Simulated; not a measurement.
What r²SCAN and PBE0 cost for C2HO2

C2HO2 (SMILES O=C=C[O-]) has 5 atoms, and is taken here with a charge of −1 and with spin multiplicity 3, which need not be its ground state. A run at the PBE0/def2-TZVPD level (163 basis functions) needed 25 s, on 1 thread of an AMD EPYC (Zen 3). Every run below took under a minute.

Neighbour distances: C–O 1.23 to 1.29 Å, C–C 1.42 Å, C–H 1.14 Å. Single point, computed with an electronic-structure code. Settings: def2-TZVPD (163 functions); unrestricted. PBE0 took 25 s on 1 thread of an AMD EPYC (Zen 3). Result: energy −227.01719 hartree.

Another geometry was used too. Neighbour distances: C–O 1.22 to 1.28 Å, C–C 1.33 Å, C–H 1.14 Å. Single point, run with an electronic-structure code. Settings: def2-SVPD (94 functions); unrestricted; no search from other starts. r²SCAN-D4 took 7.0 s on 1 thread of an AMD EPYC (Zen 3). Result: energy −226.90593 hartree.

The PBE0/def2-TZVPD run was launched with:
    dft run input.yaml --threads 1 --pin off --max-ram 2610MiB --events-out events.jsonl --progress --plain --runs-dir runs

Times are wall-clock times, each measured once on a shared host, where other jobs can slow it. The program was a development build of December 2026, and later builds may differ in speed. Unless noted, its times include a search for a lower state from other starts. The results hold for the settings shown, and need not be converged.
